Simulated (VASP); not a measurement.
What PBE and r²SCAN cost for Ru3

The system is a slab of composition Ru3. A run at the r²SCAN level (3 atoms, 12×12×1 k mesh) needed 8.7 min in VASP, with 1 MPI rank on an Intel Xeon Platinum 8259CL (Cascade Lake). Every run below took under ten minutes.

Starting cell: 3 atoms, edges of 2.718, 2.718 and 19.301 Å, angles of 90°, 90° and 120°. Relaxation of the atoms, computed with VASP 6.6.1. Settings: plane waves to 520 eV with PAW (Ru_pv); a 15×15×1 k mesh; no spin polarisation. PBE took 65 s with 2 MPI ranks on an AMD EPYC 9R45 (Zen 5). Result: no gap.

Another structure of this composition: 3 atoms, edges of 2.702, 2.702 and 21.266 Å, angles of 90°, 90° and 120°. Single point with forces, stress and fields on a grid, computed with VASP 6.6.1. Settings: plane waves to 580 eV with PAW (Ru_sv); a 12×12×1 k mesh; no spin polarisation. r²SCAN took 8.7 min with 1 MPI rank on an Intel Xeon Platinum 8259CL (Cascade Lake). Result: no gap, largest force 0.009 eV/Å.

The time of r²SCAN includes a first step with PBE, which took 2.0 min.

Each step of the r²SCAN run was launched with:
    mpirun -np 1 vasp_std > vasp.out

Times are wall-clock times, each measured once on a host shared with other jobs, which makes it rough. Results belong to these settings; their convergence is not shown here.
